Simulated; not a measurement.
# The cost of calculations on Ti6AlSiC4

The system is a crystal of composition Ti6AlSiC4. A relaxation of cell and atoms at the r²SCAN level (12 atoms, 9×9×1 k mesh) took 13 s, on 4 threads of an AMD EPYC 9R45 (Zen 5).

Starting cell: 12 atoms, space group P-6m2, edges of 3.045, 3.045 and 18.462 Å, angles of 90°, 90° and 120°, 12.35 Å³ per atom. Relaxations of cell and atoms, computed with an electronic-structure code. Settings: a 9×9×1 k mesh; no spin polarisation. Hardware for each run: 4 threads of an AMD EPYC 9R45 (Zen 5).

| Method | Basis | Relaxed volume (Å³/atom) | Gap (eV) | Wall time |
| --- | --- | --- | --- | --- |
| PBE | PAW, 420 eV | 12.43 | none | 6.1 s |
| PBEsol | PAW, 420 eV | 12.09 | none | 6.1 s |
| r²SCAN | PAW, 500 eV | 12.34 | none | 13 s |

No ratio to PBE is drawn for r²SCAN, since the runs differ in settings.

The r²SCAN run was launched with `dft run input.yaml --threads 4 --pin off --max-ram 10240MiB --backend cpu --events-out ev --progress --plain --runs-dir out`.

Each time is the wall time of a single run on a shared host, where other jobs can slow it. The times of the program are those of a development build of December 2026. Results belong to these settings; their convergence is not shown here.
